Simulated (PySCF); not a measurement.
# C4BiN4: results and run times by method

C4BiN4 has 9 atoms, and is taken here with a charge of −1 and with spin multiplicity 1. A run at the ωB97X level (138 basis functions) took 32 s in PySCF, on 4 threads of an AMD EPYC (Zen 3), building on an earlier run. Every run below took under a minute.

Neighbour distances: C–Bi 2.24 to 2.47 Å, C–N 1.16 to 1.17 Å. Single points with forces, run with PySCF 2.14.0. Settings: Bi def2-SVP with ECP60, C def2-SVP, N def2-SVP (138 functions); density fitting; started from an earlier run. Each one ran with 4 threads of an AMD EPYC (Zen 3).

| Method | Energy (hartree) | HOMO–LUMO gap (eV) | Wall time |
| --- | --- | --- | --- |
| HF | −582.52069 | 11.86 | 7.9 s |
| ωB97X | −585.69508 | 10.01 | 32 s |

No cost ratio is given, because of a start from an earlier run.

The ωB97X run was launched with `OMP_NUM_THREADS=4 python run.py`.

Each time is the wall time of a single run on a host shared with other jobs, which makes it rough. Results belong to these settings; their convergence is not shown here.
